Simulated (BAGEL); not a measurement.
# How long does B3LYP take for SiNHCl2F?

SiNHCl2F has 6 atoms, and is taken here with a charge of +1 and with spin multiplicity 1. A run at the B3LYP/def2-SVP level (87 basis functions) finished in 12 s in BAGEL, on 1 thread of an Arm Neoverse V2. Every run below took under a minute.

Neighbour distances: Si–Cl 2.02 Å, Si–F 1.58 Å, Si–N 1.72 Å, N–H 1.02 Å. Single points, run with BAGEL 1.2.2. Settings: def2-SVP (87 functions); density fitting with qzvpp-jkfit. Hardware for each run: 1 thread of an Arm Neoverse V2.
- HF: 3.9 s; energy −1361.59452 hartree, HOMO–LUMO gap 8.36 eV
- B3LYP: 12 s; energy −1364.31594 hartree, HOMO–LUMO gap 1.71 eV
- PBE0: 13 s; energy −1363.68771 hartree, HOMO–LUMO gap 2.04 eV

At the same numerical settings on the same kind of machine, PBE0 took about 3.2 times as long as HF.

The B3LYP run was launched with `BAGEL_NUM_THREADS=1 BAGEL input.json > input.out`.

Times are wall-clock times, each measured once on a shared host, where other jobs can slow it. The results hold for the settings shown, and need not be converged.
